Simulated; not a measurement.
# What BLYP and CCSD(T) cost for C3H8Ge

C3H8Ge (SMILES C[CH2][Ge][CH3]) has 12 atoms, and is taken here as neutral and with spin multiplicity 1. A run at the CCSD(T)/def2-TZVPP level (253 basis functions) took 3.2 min, on 4 threads of an Arm Neoverse V1. Every run below took under five minutes.

Neighbour distances: Ge–C 1.99 to 2.01 Å, C–C 1.53 Å, C–H 1.09 to 1.10 Å. Single points, computed with an electronic-structure code. Each one ran with 4 threads of an Arm Neoverse V1.

| Method | Basis | Energy (hartree) | Correlation energy (hartree) | HOMO–LUMO gap (eV) | Dipole (D) | Wall time | Notes |
| --- | --- | --- | --- | --- | --- | --- | --- |
| BLYP-D4 | def2-TZVPP (253 functions) | −2196.15169 | – | 1.88 | – | 2.4 s |  |
| revPBE-D4 | def2-TZVPP (253 functions) | −2195.97884 | – | 1.97 | – | 2.2 s |  |
| B97M-V | def2-TZVPP (253 functions) | −2195.75891 | – | 2.27 | – | 9.0 s |  |
| r²SCAN-D4 | def2-TZVPP (253 functions) | −2196.05965 | – | 2.24 | 1.04 | 5.5 s | also forces |
| BHLYP-D4 | def2-TZVPP (253 functions) | −2196.05916 | – | 5.56 | – | 3.3 s |  |
| HSE06-D4 | def2-TZVPP (253 functions) | −2195.73355 | – | 2.99 | – | 3.5 s |  |
| PBE0-D4 | def2-TZVPP (253 functions) | −2195.74135 | – | 3.76 | – | 3.1 s |  |
| B2PLYP | def2-TZVPP (253 functions) | −2195.66067 | – | – | – | 6.5 s | 12 frozen orbitals |
| MP2 | def2-QZVPP (500 functions) | −2194.75338 | −1.06929 | – | – | 30 s | 12 frozen orbitals |
| RPA@PBE | def2-TZVPP (253 functions) | −2194.86778 | −1.28375 | – | – | 6.5 s | 12 frozen orbitals |
| CCSD(T) | def2-TZVPP (253 functions) | −2194.48239 | −0.84587 | – | – | 3.2 min | 12 frozen orbitals |

With matching settings and hardware, B2PLYP/def2-TZVPP took about 2.8 times as long as BLYP-D4/def2-TZVPP, RPA@PBE/def2-TZVPP about 2.8 times and CCSD(T)/def2-TZVPP about 81 times. No ratio to BLYP-D4/def2-TZVPP is drawn for r²SCAN-D4/def2-TZVPP or MP2/def2-QZVPP, since the runs differ in settings.

The CCSD(T)/def2-TZVPP run was launched with `dft run in.yaml --threads 4 --pin off --events-out ev --progress --plain --max-ram 10444MiB`.

Times are wall-clock times, each measured once on a shared host, where other jobs can slow it. The times of the program are those of a development build of December 2026. Unless noted, its times include a search for a lower state from other starts. Results belong to these settings; their convergence is not shown here.
